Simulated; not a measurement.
# C3H3FO3S: results and run times by method

C3H3FO3S (SMILES O=C1OCC(F)(S)O1) has 11 atoms, and is taken here as neutral and with spin multiplicity 1. A run at the CCSD(T)/def2-SVP level (131 basis functions) finished in 1.8 min, on 2 threads of an AMD EPYC (Zen 3). Every run below took under five minutes.

Neighbour distances include: C–S 1.82 Å, C–F 1.38 Å, C–O 1.19 to 1.42 Å, C–C 1.54 Å. Single points, run with an electronic-structure code. Hardware for each run: 2 threads of an AMD EPYC (Zen 3).

| Method | Basis | Energy (hartree) | Correlation energy (hartree) | Wall time | Notes |
| --- | --- | --- | --- | --- | --- |
| MP2 | def2-TZVPP (301 functions) | −838.69255 | −1.58392 | 38 s | 12 frozen orbitals |
| CCSD(T) | def2-SVP (131 functions) | −837.75743 | −1.32033 | 1.8 min | 12 frozen orbitals |

No ratio is drawn from the two times, since the runs differ in settings.

Another geometry was used too. Neighbour distances include: C–S 1.82 Å, C–F 1.37 Å, C–O 1.18 to 1.41 Å, C–C 1.54 Å. Single point, computed with an electronic-structure code. Settings: def2-SVP (131 functions); no search from other starts. r²SCAN-D4 took 6.3 s on 2 threads of an AMD EPYC (Zen 3). Result: energy −839.14130 hartree, HOMO–LUMO gap 6.17 eV.

The CCSD(T)/def2-SVP run was launched with `dft run input.yaml --threads 2 --pin off --max-ram 5220MiB --events-out events.jsonl --progress --plain --runs-dir runs`.

Times are wall-clock times, each measured once on a host shared with other jobs, which makes it rough. The times of the program are those of a development build of December 2026. Unless noted, its times include a search for a lower state from other starts. Results belong to these settings; their convergence is not shown here.
